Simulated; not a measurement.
C5H10O2: results and run times by method

C5H10O2 has 17 atoms, and is taken here with a charge of +1 and with spin multiplicity 2. A run at the B3LYP/6-31G* level (125 basis functions) finished in 25 s, on 1 thread of an AMD EPYC 9R45 (Zen 5). Every run below took under a minute.

Neighbour distances: C–O 1.20 to 1.43 Å, C–C 1.50 to 1.51 Å, C–H 1.09 Å. Single points, run with an electronic-structure code. Settings: unrestricted. Each run used 1 thread of an AMD EPYC 9R45 (Zen 5).

Method  Basis                   Energy (hartree)  Wall time
HF      3-21G (83 functions)    −342.66643        5.1 s
B3LYP   6-31G* (125 functions)  −346.65682        25 s

No cost ratio is given, since the runs differ in settings.

The B3LYP/6-31G* run was launched with:
    dft run in.yaml --threads 1 --pin off --max-ram 3480MiB --events-out events.jsonl --progress --plain --runs-dir runs

Each time is the wall time of a single run on a shared host, where other jobs can slow it. The program was a development build of December 2026, and later builds may differ in speed. Unless noted, its times include a search for a lower state from other starts. Results belong to these settings; their convergence is not shown here.
